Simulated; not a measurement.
C20H6F6S6: results and run times by method

C20H6F6S6 has 38 atoms, and is taken here with a charge of +1 and with spin multiplicity 2. A run at the PBE0-D4/def2-TZVP level (1064 basis functions) took 26 s, on one NVIDIA H100 GPU and 2 threads of an AMD EPYC 7R13 (Zen 3). Every run below took under a minute.

Neighbour distances: C–S 1.74 to 1.77 Å, C–F 1.35 to 1.36 Å, C–C 1.38 to 1.50 Å, C–H 1.10 Å. Single points, computed with an electronic-structure code. Settings: def2-TZVP (1064 functions); unrestricted; no search from other starts; density fitting. Each one ran with one NVIDIA H100 GPU and 2 threads of an AMD EPYC 7R13 (Zen 3).

Method   Energy (hartree)  Wall time  Notes
PBE-D4   −3751.94023       12 s       started from an earlier run
PBE0-D4  −3752.12513       26 s

No ratio is drawn from the two times, since the runs differ in settings.

The PBE0-D4 run was launched with:
    dft run in.yaml --threads 2 --pin off --events-out ev --progress --plain --max-ram 20480MiB --backend cuda --devices 0, --max-vram 18GiB

Times are wall-clock times, each measured once on a host shared with other jobs, which makes it rough. Other jobs may have used the GPU too. The times of the program are those of a development build of December 2026. Results belong to these settings; their convergence is not shown here.
